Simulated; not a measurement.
# Timings for CH8O2Si2: PBE, CCSD(T) and more

CH8O2Si2 (SMILES OC[SiH2]O[SiH3]) has 13 atoms, and is taken here as neutral and with spin multiplicity 1. A run at the CCSD(T)/def2-TZVPP level (289 basis functions) finished in 4.1 min, on 4 threads of an Arm Neoverse V1. Every run below took under five minutes.

Neighbour distances include: Si–O 1.63 to 1.64 Å, Si–C 1.88 Å, C–O 1.42 Å, Si–H 1.48 to 1.49 Å. Single points, run with an electronic-structure code. Each one ran with 4 threads of an Arm Neoverse V1.

| Method | Basis | Energy (hartree) | Correlation energy (hartree) | HOMO–LUMO gap (eV) | Dipole (D) | Wall time | Notes |
| --- | --- | --- | --- | --- | --- | --- | --- |
| PBE-D4 | def2-TZVPP (289 functions) | −772.00189 | – | 5.77 | 2.26 | 3.0 s | also forces |
| r²SCAN-D4 | def2-TZVPP (289 functions) | −772.37238 | – | 6.56 | 2.28 | 6.0 s | also forces |
| PBE0-D4 | def2-TZVPP (289 functions) | −772.07152 | – | 8.24 | – | 3.8 s |  |
| ωB97M-V | def2-TZVPP (289 functions) | −772.40570 | – | 12.22 | 2.30 | 15 s | also forces |
| ωB97X-V | def2-TZVPP (289 functions) | −772.37337 | – | 12.69 | – | 10 s |  |
| B2PLYP | def2-TZVPP (289 functions) | −772.14769 | – | – | – | 7.0 s | 13 frozen orbitals |
| MP2 | def2-QZVPP (551 functions) | −771.30256 | −0.96660 | – | – | 32 s | 13 frozen orbitals |
| CCSD(T) | def2-TZVPP (289 functions) | −771.28935 | −0.98171 | – | – | 4.1 min | 13 frozen orbitals |

On like hardware and at like settings, r²SCAN-D4/def2-TZVPP took about 2.0 times as long as PBE-D4/def2-TZVPP, and ωB97M-V/def2-TZVPP about 4.9 times. No ratio to PBE-D4/def2-TZVPP is drawn for the other higher levels, since the runs differ in settings.

The CCSD(T)/def2-TZVPP run was launched with `dft run in.yaml --threads 4 --pin off --events-out ev --progress --plain --max-ram 10444MiB`.

Each time is the wall time of a single run on a host shared with other jobs, which makes it rough. The program was a development build of December 2026, and later builds may differ in speed. Unless noted, its times include a search for a lower state from other starts. The results hold for the settings shown, and need not be converged.
